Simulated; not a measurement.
# C8H10: results and run times by method

C8H10 (SMILES C=CC(=C)C(=C)C=C) has 18 atoms, and is taken here as neutral and with spin multiplicity 1. A run at the CCSD(T)/def2-TZVPP level (388 basis functions) finished in 20 s, on one NVIDIA H100 GPU and 2 threads of an AMD EPYC 7R13 (Zen 3). Every run below took under a minute.

Neighbour distances: C–C 1.33 to 1.49 Å, C–H 1.08 to 1.09 Å. Single points, computed with an electronic-structure code. Each one ran with one NVIDIA H100 GPU and 2 threads of an AMD EPYC 7R13 (Zen 3).

| Method | Basis | Energy (hartree) | Correlation energy (hartree) | HOMO–LUMO gap (eV) | Dipole (D) | Wall time | Notes |
| --- | --- | --- | --- | --- | --- | --- | --- |
| BLYP-D4 | def2-TZVPP (388 functions) | −310.79253 | – | 3.82 | – | 10 s |  |
| revPBE-D4 | def2-TZVPP (388 functions) | −310.86320 | – | 3.86 | – | 9.0 s |  |
| B97M-V | def2-TZVPP (388 functions) | −310.91892 | – | 4.21 | – | 11 s |  |
| r²SCAN-D4 | def2-TZVPP (388 functions) | −310.71197 | – | 4.15 | 0.07 | 11 s | also forces |
| HSE06-D4 | def2-TZVPP (388 functions) | −310.50628 | – | 4.99 | – | 9.0 s |  |
| PBE0-D4 | def2-TZVPP (388 functions) | −310.52577 | – | 5.76 | – | 7.5 s |  |
| ωB97X-V | def2-TZVPP (388 functions) | −310.80577 | – | 10.09 | – | 10 s |  |
| PBE-QIDH | def2-TZVPP (388 functions) | −310.45910 | – | – | – | 14 s | 8 frozen orbitals |
| MP2 | def2-QZVPP (756 functions) | −310.18041 | −1.36725 | – | – | 15 s | 8 frozen orbitals |
| RPA@PBE | def2-TZVPP (388 functions) | −310.83260 | −2.10834 | – | – | 13 s | 8 frozen orbitals |
| CCSD(T) | def2-TZVPP (388 functions) | −310.20892 | −1.40917 | – | – | 20 s | 8 frozen orbitals |

No ratio to BLYP-D4/def2-TZVPP is drawn for the higher levels, because of different settings or a GPU on a shared host. A busy host probably lengthened these runs.

The CCSD(T)/def2-TZVPP run was launched with `dft run in.yaml --threads 2 --pin off --events-out ev --progress --plain --max-ram 32768MiB --backend cuda --devices 0, --max-vram 18GiB`.

Each time is the wall time of a single run on a shared host, where other jobs can slow it. Other jobs may have used the GPU too. The times of the program are those of a development build of December 2026. Unless noted, its times include a search for a lower state from other starts. The results hold for the settings shown, and need not be converged.
